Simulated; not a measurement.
# C10H12O2Ti at 2 levels of theory: results, times and hardware

C10H12O2Ti has 25 atoms, and is taken here with a charge of +1 and with spin multiplicity 2. A run at the RPA@HF/def2-mTZVPP level (331 basis functions) finished in 9.0 s, on one NVIDIA H100 GPU and 11 threads of an AMD EPYC 7R13 (Zen 3). Every run below took under a minute.

Neighbour distances include: Ti–O 1.66 to 1.97 Å, Ti–C 2.24 to 2.71 Å, C–C 1.20 to 1.55 Å, Ti–H 2.23 to 2.33 Å. The geometry need not be a minimum. Single point, run with an electronic-structure code. Settings: def2-mTZVPP (331 functions); unrestricted. RPA@HF (no frozen orbitals) took 9.0 s on one NVIDIA H100 GPU and 11 threads of an AMD EPYC 7R13 (Zen 3). Result: energy −1386.12835 hartree, correlation energy −2.73549 hartree.

Another geometry was used too. Neighbour distances include: Ti–O 1.85 to 2.00 Å, Ti–C 2.24 to 2.54 Å, C–C 1.29 to 1.55 Å, O–H 0.90 to 1.10 Å. The geometry need not be a minimum. Single point, computed with an electronic-structure code. Settings: x2c-TZVPPall (604 functions); unrestricted. PBE-D3(BJ)-ATM took 12 s on one NVIDIA H100 GPU and 11 threads of an AMD EPYC 7R13 (Zen 3). Result: energy −1391.94823 hartree.

The RPA@HF/def2-mTZVPP run was launched with `dft run in.yaml --threads 11 --pin off --events-out ev --progress --plain --max-ram 174080MiB --backend cuda --devices 0, --max-vram 75GiB`.

Each time is the wall time of a single run on a shared host, where other jobs can slow it. The times of the program are those of a development build of December 2026. Unless noted, its times include a search for a lower state from other starts. Results belong to these settings; their convergence is not shown here.
